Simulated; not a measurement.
# C3H7KO: results and run times by method

C3H7KO has 12 atoms, and is taken here as neutral and with spin multiplicity 1. A run at the r²SCAN-D4/def2-SVP level (115 basis functions) finished in 2.8 s, on 2 threads of an Arm Neoverse V2.

Neighbour distances include: K–O 2.67 Å, K–C 3.46 to 3.47 Å, C–O 1.38 Å, C–C 1.32 to 1.50 Å. Single points, run with an electronic-structure code. Each run used 2 threads of an Arm Neoverse V2.
- r²SCAN-D4 (def2-SVP, 115 functions; no search from other starts): 2.8 s; energy −793.20503 hartree
- HF (STO-3G, 40 functions): 0.18 s; energy −783.07337 hartree

No cost ratio is given, since the runs differ in settings.

The r²SCAN-D4/def2-SVP run was launched with `dft run input.yaml --threads 2 --pin off --max-ram 4350MiB --events-out events.jsonl --progress --plain --runs-dir runs`.

Each time is the wall time of a single run on a host shared with other jobs, which makes it rough. The times of the program are those of a development build of December 2026. Unless noted, its times include a search for a lower state from other starts. Results belong to these settings; their convergence is not shown here.
